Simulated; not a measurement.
# Ba2O: results and run times by method

Ba2O has 3 atoms, and is taken here with a charge of −1 and with spin multiplicity 2. A run at the CCSD(T)/def2-TZVPD level (120 basis functions) needed 20 s, on 4 threads of an Arm Neoverse V1, building on an earlier run. Every run below took under a minute.

Neighbour distances: Ba–Ba 3.95 Å, Ba–O 2.17 Å. Single points, computed with an electronic-structure code. Settings: def2-TZVPD (120 functions); unrestricted; core potential. Each one ran with 4 threads of an Arm Neoverse V1.
- PBE-D4 (no search from other starts; started from an earlier run): 3.0 s; energy −126.30240 hartree
- r²SCAN-D4 (no search from other starts; started from an earlier run): 6.0 s; energy −126.31225 hartree
- PBE0-D4: 22 s; energy −126.24865 hartree
- CCSD(T) (1 frozen orbital; no search from other starts; started from an earlier run): 20 s; energy −125.85015 hartree, correlation energy −0.64474 hartree

No ratio to PBE-D4 is drawn for r²SCAN-D4, PBE0-D4 or CCSD(T), because of different settings or a start from an earlier run. The highest filled level lies above zero in at least one run, where the extra charge is then held only by the finite basis. ⟨S²⟩ of the unrestricted determinant reaches 1.46, against 0.75 for a pure spin state. The T1 diagnostic reaches 0.063, so coupled cluster is less dependable here than usual.

The CCSD(T) run was launched with `dft run in.yaml --threads 4 --pin off --events-out ev --progress --plain --max-ram 3916MiB`.

Each time is the wall time of a single run on a shared host, where other jobs can slow it. The program was a development build of December 2026, and later builds may differ in speed. Unless noted, its times include a search for a lower state from other starts. Results belong to these settings; their convergence is not shown here.
